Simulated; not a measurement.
# What HF and r²SCAN cost for CH3GaLi

CH3GaLi has 6 atoms, and is taken here as neutral and with spin multiplicity 2. A run at the r²SCAN-D4/def2-SVP level (70 basis functions) took 6.0 s, on 1 thread of an Intel Xeon at 2.5 GHz (Skylake/Cascade Lake). Every run below took under a minute.

Neighbour distances: Ga–C 2.11 Å, Li–C 1.94 Å, C–H 1.12 Å. No bond of normal length joins CH2GaLi and H, which come within 1.98 Å. Single points, computed with an electronic-structure code. Settings: unrestricted. Each run used 1 thread of an Intel Xeon at 2.5 GHz (Skylake/Cascade Lake).
- r²SCAN-D4 (def2-SVP, 70 functions; no search from other starts): 6.0 s; energy −1971.85278 hartree
- HF (STO-3G, 31 functions): 14 s; energy −1947.30609 hartree

No ratio is drawn from the two times, since the runs differ in settings. ⟨S²⟩ of the unrestricted determinant reaches 1.78, against 0.75 for a pure spin state.

The r²SCAN-D4/def2-SVP run was launched with `dft run input.yaml --threads 1 --pin off --max-ram 2610MiB --events-out events.jsonl --progress --plain --runs-dir runs`.

Times are wall-clock times, each measured once on a shared host, where other jobs can slow it. The program was a development build of December 2026, and later builds may differ in speed. Unless noted, its times include a search for a lower state from other starts. The results hold for the settings shown, and need not be converged.
